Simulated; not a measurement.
Timings for GeSi15C16: PBE, HSE06 and more

The system is a supercell of composition GeSi15C16 with a charge of −1 per cell. A run at the HSE06 level (32 atoms, 1×1×1 shifted k mesh) took 32 s, on 8 threads of an Arm Neoverse V2, building on an earlier run. Every run below took under a minute.

Cell: 32 atoms, edges of 6.188, 6.188 and 10.129 Å, angles of 90°, 90° and 120°, 10.50 Å³ per atom. Single points with forces, run with an electronic-structure code. Settings: a 1×1×1 shifted k mesh; spin-polarised; total moment held. Hardware for each run: 8 threads of an Arm Neoverse V2.

Method  Basis                         Gap (eV)  Largest force (eV/Å)  Net moment (μB)  Wall time  Notes
PBE     PAW (an earlier set), 550 eV  0.21      0.023                 1.00             4.2 s
r²SCAN  PAW (an earlier set), 500 eV  0.24      0.085                 1.00             7.1 s
HSE06   PAW (an earlier set), 420 eV  –         0.146                 –                32 s       started from an earlier run; also populations, field gradients and analysis of states

No ratio to PBE is drawn for r²SCAN or HSE06, since the runs differ in settings. At one k point in this cell, the results of HSE06 may be off.

The HSE06 run was launched with:
    dft run input.yaml --threads 8 --pin off --max-ram 19783MiB --backend cpu --events-out ev --progress --plain --runs-dir out

Each time is the wall time of a single run on a host shared with other jobs, which makes it rough. The times of the program are those of a development build of December 2026. With spin, its times can include a search for a lower state. Gaps lie between the cell's highest filled and lowest empty level on the k mesh. The 1×1×1 mesh is coarse, and a denser one would cost more. The results hold for the settings shown, and need not be converged.
